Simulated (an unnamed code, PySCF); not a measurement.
# How long does CCSD(T) take for Si3NH9O3?

Si3NH9O3 (SMILES N[SiH2]O[SiH](O)O[SiH3]) has 16 atoms, and is taken here as neutral and with spin multiplicity 1. A run at the CCSD(T)/def2-SVP level (155 basis functions) took 41 s in the unnamed code, on 4 threads of an Arm Neoverse V1.

Neighbour distances include: Si–O 1.64 to 1.67 Å, Si–N 1.72 Å, Si–H 1.48 to 1.49 Å, O–H 0.96 Å. Single points, computed with the unnamed code. Each one ran with 4 threads of an Arm Neoverse V1.
- MP2 (def2-TZVPP, 376 functions; 19 frozen orbitals): 12 s; energy −1152.83273 hartree, correlation energy −1.28834 hartree
- CCSD(T) (def2-SVP, 155 functions; 19 frozen orbitals): 41 s; energy −1151.95221 hartree, correlation energy −1.09865 hartree

No ratio is drawn from the two times, since the runs differ in settings.

Another geometry was used too. Neighbour distances include: Si–O 1.61 to 1.62 Å, Si–N 1.72 Å, Si–H 1.45 to 1.47 Å, O–H 0.95 Å. NMR calculation with field gradients and fields on a grid, computed with PySCF 2.14.0 (with in-house routines). Settings: pcSseg-1 (185 functions); density fitting; PBE0. Result: mean H shielding 27.98 ppm, HOMO–LUMO gap 7.71 eV.

Another geometry was used too. Neighbour distances include: Si–O 1.61 to 1.62 Å, Si–N 1.72 Å, Si–H 1.44 to 1.47 Å, O–H 0.95 Å. Single point, computed with the unnamed code. Settings: def2-SVP (155 functions); no search from other starts. r²SCAN-D4 took 2.7 s on 4 threads of an Arm Neoverse V1. Result: energy −1153.83644 hartree.

The CCSD(T)/def2-SVP run was launched with `dft run input.yaml --threads 4 --pin off --max-ram 7830MiB --events-out events.jsonl --progress --plain --runs-dir runs`.

Times are wall-clock times, each measured once on a host shared with other jobs, which makes it rough. The unnamed code was a development build of December 2026, and later builds may differ in speed. Unless noted, its times include a search for a lower state from other starts. Results belong to these settings; their convergence is not shown here.
